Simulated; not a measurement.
# Timings for In2GaN3: PBE, HSE06 and more

The system is a crystal of composition In2GaN3. A run at the HSE06 level (6 atoms, 6×6×6 k mesh) finished in 2.3 min, on one NVIDIA H100 GPU and 2 threads of an AMD EPYC 7R13 (Zen 3). Every run below took under five minutes.

Cell: 6 atoms, space group Imm2, edges of 5.919 Å, angles of 146.6°, 60° and 131.7°, 14.07 Å³ per atom. Single points with forces, stress and bands on a path, run with an electronic-structure code. Settings: no spin polarisation.

| Method | Basis | k mesh | Gap (eV) | Pressure (GPa) | Largest force (eV/Å) | Wall time | Hardware | Notes |
| --- | --- | --- | --- | --- | --- | --- | --- | --- |
| PBE | PAW, 420 eV | 10×10×10 | 0.05 | 4.5 | 0.061 | 20 s | 2 threads, AMD EPYC 7R13 (Zen 3) |  |
| r²SCAN | PAW, 500 eV | 10×10×10 | 0.35 | 0.0 | 0.002 | 40 s | 2 threads, AMD EPYC 7R13 (Zen 3) | also fields on a grid |
| HSE06 | PAW, 420 eV | 6×6×6 | 1.03 | −1.0 | 0.147 | 2.3 min | 1 × NVIDIA H100 + 2 threads, AMD EPYC 7R13 (Zen 3) |  |

No ratio to PBE is drawn for r²SCAN or HSE06, since the runs differ in hardware or settings.

Starting cell: 6 atoms, space group Imm2, edges of 5.980 Å, angles of 146.6°, 60° and 131.7°, 14.52 Å³ per atom. Relaxation of cell and atoms, run with an electronic-structure code. Further output: fields on a grid. Settings: plane waves to 500 eV with PAW; an 8×8×8 k mesh; no spin polarisation. r²SCAN took 86 s on 2 threads of an AMD EPYC 7R13 (Zen 3). Result: relaxed volume 14.07 Å³/atom, gap 0.35 eV.

The r²SCAN (relaxation) run was launched with `dft run input.yaml --threads 2 --pin off --max-ram 20275MiB --backend cpu --events-out ev --progress --plain --runs-dir out`.

Times are wall-clock times, each measured once on a shared host, where other jobs can slow it. Other jobs may have used the GPU too. The program was a development build of December 2026, and later builds may differ in speed. Gaps are read on the k mesh, which can miss the band edges. Results belong to these settings; their convergence is not shown here.
